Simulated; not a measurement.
# How long does CCSD(T) take for Mg3N2?

Mg3N2 has 5 atoms, and is taken here with a charge of +1 and with spin multiplicity 2. A run at the CCSD(T)/def2-SVP level (82 basis functions) took 22 s, on 4 threads of an Arm Neoverse V2, building on an earlier run. Every run below took under a minute.

Neighbour distances: Mg–Mg 2.75 Å, Mg–N 1.92 to 2.04 Å. Single points, run with an electronic-structure code. Settings: unrestricted; no search from other starts; started from an earlier run. Each run used 4 threads of an Arm Neoverse V2.
- PBE-D4 (def2-TZVP, 158 functions; also forces): 3.0 s; energy −708.99575 hartree
- revPBE-D4 (def2-TZVP, 158 functions): 2.7 s; energy −709.33459 hartree
- r²SCAN-D4 (def2-TZVP, 158 functions): 7.5 s; energy −709.35080 hartree
- HF (def2-TZVP, 158 functions): 4.6 s; energy −707.51602 hartree
- PBE0-D4 (def2-TZVP, 158 functions): 4.2 s; energy −709.03192 hartree
- CCSD(T) (def2-SVP, 82 functions; 5 frozen orbitals): 22 s; energy −707.56178 hartree, correlation energy −0.39395 hartree

No ratio to PBE-D4/def2-TZVP is drawn for r²SCAN-D4/def2-TZVP, PBE0-D4/def2-TZVP or CCSD(T)/def2-SVP, since the runs differ in settings. ⟨S²⟩ of the unrestricted determinant reaches 1.85, against 0.75 for a pure spin state.

The CCSD(T)/def2-SVP run was launched with `dft run in.yaml --threads 4 --pin off --events-out ev --progress --plain --max-ram 3916MiB`.

Times are wall-clock times, each measured once on a host shared with other jobs, which makes it rough. The program was a development build of December 2026, and later builds may differ in speed. Results belong to these settings; their convergence is not shown here.
